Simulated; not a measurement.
# How long does CCSD(T) take for CH13FO3Si4?

CH13FO3Si4 has 22 atoms, and is taken here as neutral and with spin multiplicity 1. A run at the CCSD(T)/def2-TZVPP level (505 basis functions) took 64 s, on one NVIDIA H100 GPU and 5 threads of an AMD EPYC 7R13 (Zen 3). Every run below took under five minutes.

Neighbour distances include: Si–O 1.61 to 1.66 Å, Si–C 1.84 Å, Si–H 1.48 Å, F–H 0.94 Å. No bond of normal length joins CH12O3Si4 and HF, which come within 1.69 Å. The geometry need not be a minimum. Single points, computed with an electronic-structure code.

| Method | Basis | Energy (hartree) | Correlation energy (hartree) | HOMO–LUMO gap (eV) | Wall time | Hardware | Notes |
| --- | --- | --- | --- | --- | --- | --- | --- |
| LDA | def2-TZVPP (505 functions) | −1522.57383 | – | – | 13 s | 1 × NVIDIA H100 + 5 threads, AMD EPYC 7R13 (Zen 3) |  |
| PBE-D4 | def2-TZVPP (505 functions) | −1528.91315 | – | – | 14 s | 1 × NVIDIA H100 + 5 threads, AMD EPYC 7R13 (Zen 3) |  |
| B97M-V | def2-TZVPP (505 functions) | −1529.52401 | – | – | 14 s | 1 × NVIDIA H100 + 5 threads, AMD EPYC 7R13 (Zen 3) |  |
| r²SCAN-D4 | def2-TZVPP (505 functions) | −1529.64473 | – | – | 13 s | 1 × NVIDIA H100 + 5 threads, AMD EPYC 7R13 (Zen 3) |  |
| HF | STO-3G (74 functions) | −1507.09406 | – | – | 0.76 s | 5 threads, AMD EPYC 7R13 (Zen 3) |  |
| B3LYP-D4 | def2-TZVPP (505 functions) | −1530.05529 | – | – | 16 s | 1 × NVIDIA H100 + 5 threads, AMD EPYC 7R13 (Zen 3) |  |
| PBE0-D4 | def2-TZVPP (505 functions) | −1529.04943 | – | 8.36 | 15 s | 1 × NVIDIA H100 + 5 threads, AMD EPYC 7R13 (Zen 3) |  |
| ωB97M-V | def2-TZVPP (505 functions) | −1529.71077 | – | – | 17 s | 1 × NVIDIA H100 + 5 threads, AMD EPYC 7R13 (Zen 3) |  |
| B2PLYP | def2-TZVPP (505 functions) | −1529.20541 | – | – | 14 s | 1 × NVIDIA H100 + 5 threads, AMD EPYC 7R13 (Zen 3) | 25 frozen orbitals |
| MP2 | def2-QZVPP (955 functions) | −1527.57268 | −1.77522 | – | 14 s | 1 × NVIDIA H100 + 5 threads, AMD EPYC 7R13 (Zen 3) | 25 frozen orbitals |
| RPA@PBE | def2-TZVPP (505 functions) | −1528.33929 | −2.72651 | – | 19 s | 1 × NVIDIA H100 + 5 threads, AMD EPYC 7R13 (Zen 3) | 25 frozen orbitals |
| CCSD(T) | def2-TZVPP (505 functions) | −1527.52430 | −1.78314 | – | 64 s | 1 × NVIDIA H100 + 5 threads, AMD EPYC 7R13 (Zen 3) | 25 frozen orbitals |

No ratio to PBE-D4/def2-TZVPP is drawn for the higher levels, because of different settings or a GPU on a shared host. A busy host probably lengthened several of these runs.

The CCSD(T)/def2-TZVPP run was launched with `dft run in.yaml --threads 5 --pin off --events-out ev --progress --plain --max-ram 66560MiB --backend cuda --devices 0, --max-vram 37GiB`.

Times are wall-clock times, each measured once on a shared host, where other jobs can slow it. Other jobs may have used the GPU too. The program was a development build of December 2026, and later builds may differ in speed. Unless noted, its times include a search for a lower state from other starts. The results hold for the settings shown, and need not be converged.
